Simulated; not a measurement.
# Timings for CH3BOSi: PBE, CCSD(T) and more

CH3BOSi has 7 atoms, and is taken here as neutral and with spin multiplicity 1. A run at the CCSD(T)/def2-TZVPP level (177 basis functions) needed 28 s, on 2 threads of an Arm Neoverse V2.

Neighbour distances include: B–Si 2.03 Å, C–O 1.14 Å, B–C 1.48 Å, Si–H 1.52 Å. Single points, computed with an electronic-structure code. Settings: def2-TZVPP (177 functions). Hardware for each run: 2 threads of an Arm Neoverse V2.

| Method | Energy (hartree) | Correlation energy (hartree) | HOMO–LUMO gap (eV) | Wall time | Notes |
| --- | --- | --- | --- | --- | --- |
| PBE-D4 | −429.15650 | – | – | 1.6 s |  |
| r²SCAN-D4 | −429.36047 | – | – | 3.2 s |  |
| B3LYP-D4 | −429.50110 | – | – | 2.2 s |  |
| PBE0-D4 | −429.18058 | – | 3.90 | 2.0 s |  |
| ωB97M-V | −429.39383 | – | – | 7.0 s |  |
| CCSD(T) | −428.73000 | −0.65769 | – | 28 s | 8 frozen orbitals |

With matching settings and hardware, r²SCAN-D4 took about 1.9 times as long as PBE-D4, ωB97M-V about 4.2 times and CCSD(T) about 17 times.

The CCSD(T) run was launched with `dft run in.yaml --threads 2 --pin off --events-out ev --progress --plain --max-ram 4352MiB`.

Times are wall-clock times, each measured once on a shared host, where other jobs can slow it. The program was a development build of December 2026, and later builds may differ in speed. Unless noted, its times include a search for a lower state from other starts. Results belong to these settings; their convergence is not shown here.
